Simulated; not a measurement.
# What r²SCAN and CCSD(T) cost for C2HBF3

C2HBF3 (SMILES C#C[B-](F)(F)F) has 7 atoms, and is taken here with a charge of −1 and with spin multiplicity 1. A run at the CCSD(T)/def2-SVPD level (137 basis functions) took 40 s, on 2 threads of an Arm Neoverse V1. Every run below took under a minute.

Neighbour distances: B–F 1.41 Å, C–C 1.22 Å, B–C 1.62 Å, C–H 1.07 Å. Single points, computed with an electronic-structure code. Hardware for each run: 2 threads of an Arm Neoverse V1.
- PBE0 (def2-TZVPD, 240 functions; also forces): 8.4 s; energy −401.13802 hartree, HOMO–LUMO gap 7.18 eV
- MP2 (def2-TZVPPD, 248 functions; 6 frozen orbitals): 8.7 s; energy −400.83743 hartree, correlation energy −1.17015 hartree
- CCSD(T) (def2-SVPD, 137 functions; 6 frozen orbitals): 40 s; energy −400.18344 hartree, correlation energy −0.98785 hartree

No ratio to PBE0/def2-TZVPD is drawn for MP2/def2-TZVPPD or CCSD(T)/def2-SVPD, since the runs differ in settings.

Another geometry was used too. Neighbour distances: B–F 1.41 Å, C–C 1.20 Å, B–C 1.59 Å, C–H 1.06 Å. Single point, computed with an electronic-structure code. Settings: def2-SVPD (137 functions); no search from other starts. r²SCAN-D4 took 2.5 s on 2 threads of an Arm Neoverse V1. Result: energy −400.90516 hartree.

The CCSD(T)/def2-SVPD run was launched with `dft run input.yaml --threads 2 --pin off --max-ram 4350MiB --events-out events.jsonl --progress --plain --runs-dir runs`.

Times are wall-clock times, each measured once on a host shared with other jobs, which makes it rough. The program was a development build of December 2026, and later builds may differ in speed. Unless noted, its times include a search for a lower state from other starts. The results hold for the settings shown, and need not be converged.
